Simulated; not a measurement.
# The cost of calculations on C2H3ClFNSi

C2H3ClFNSi has 9 atoms, and is taken here with a charge of +1 and with spin multiplicity 2. A run at the CCSD(T)/def2-TZVPP level (250 basis functions) finished in 66 s, on one NVIDIA H100 GPU and 2 threads of an AMD EPYC 7R13 (Zen 3). Every run below took under five minutes.

Neighbour distances include: Si–Cl 2.03 Å, Si–F 1.58 Å, Si–C 1.83 to 1.85 Å, C–N 1.15 Å. Single points, computed with an electronic-structure code. Settings: unrestricted.

| Method | Basis | Energy (hartree) | Correlation energy (hartree) | Wall time | Hardware | Notes |
| --- | --- | --- | --- | --- | --- | --- |
| PBE-D4 | def2-TZVPP (250 functions) | −981.55323 | – | 17 s | 2 threads, AMD EPYC 7R13 (Zen 3) |  |
| r²SCAN-D4 | def2-TZVPP (250 functions) | −981.96598 | – | 33 s | 2 threads, AMD EPYC 7R13 (Zen 3) |  |
| B3LYP-D4 | def2-TZVPP (250 functions) | −982.17431 | – | 51 s | 2 threads, AMD EPYC 7R13 (Zen 3) |  |
| PBE0-D4 | def2-TZVPP (250 functions) | −981.60045 | – | 40 s | 2 threads, AMD EPYC 7R13 (Zen 3) |  |
| ωB97M-V | def2-TZVPP (250 functions) | −982.00432 | – | 97 s | 2 threads, AMD EPYC 7R13 (Zen 3) |  |
| B2PLYP | def2-TZVPP (250 functions) | −981.71254 | – | 73 s | 2 threads, AMD EPYC 7R13 (Zen 3) | 14 frozen orbitals |
| MP2 | def2-QZVPP (458 functions) | −980.75202 | −1.06868 | 86 s | 1 × NVIDIA H100 + 2 threads, AMD EPYC 7R13 (Zen 3) | 14 frozen orbitals |
| CCSD(T) | def2-TZVPP (250 functions) | −980.73846 | −1.08767 | 66 s | 1 × NVIDIA H100 + 2 threads, AMD EPYC 7R13 (Zen 3) | 14 frozen orbitals |

No ratio to PBE-D4/def2-TZVPP is drawn for the higher levels, because of different hardware or settings or searches for a lower state. The T1 diagnostic reaches 0.062, so coupled cluster is less dependable here than usual.

The CCSD(T)/def2-TZVPP run was launched with `dft run in.yaml --threads 2 --pin off --events-out ev --progress --plain --max-ram 32768MiB --backend cuda --devices 0, --max-vram 18GiB`.

Times are wall-clock times, each measured once on a shared host, where other jobs can slow it. Other jobs may have used the GPU too. The times of the program are those of a development build of December 2026. Unless noted, its times include a search for a lower state from other starts. Results belong to these settings; their convergence is not shown here.
